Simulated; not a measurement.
The cost of calculations on CH6OSiSn

CH6OSiSn has 10 atoms, and is taken here as neutral and with spin multiplicity 1. A geometry optimisation at the PBE0-D4/def2-SVP level (102 basis functions) needed 18 s, on 2 threads of an Arm Neoverse V2.

Neighbour distances at the start include: Sn–Si 2.42 Å, Sn–O 1.97 Å, Sn–C 2.61 Å, Si–C 1.89 Å. Geometry optimisations, computed with an electronic-structure code. Settings: def2-SVP (102 functions); core potential.

Method   Energy (hartree)  Dipole (D)  Wall time  Hardware
PBE-D4   −620.21991        1.95        7.0 s      4 threads, Arm Neoverse V1
PBE0-D4  −620.26407        2.12        18 s       2 threads, Arm Neoverse V2

No ratio is drawn from the two times, since the runs differ in hardware and settings.

The PBE0-D4 run was launched with:
    dft run input.yaml --threads 2 --pin off --max-ram 3072MiB --backend cpu --events-out ev --progress --plain --runs-dir out

Each time is the wall time of a single run on a shared host, where other jobs can slow it. The program was a development build of December 2026, and later builds may differ in speed. Unless noted, its times include a search for a lower state from other starts. The results hold for the settings shown, and need not be converged.
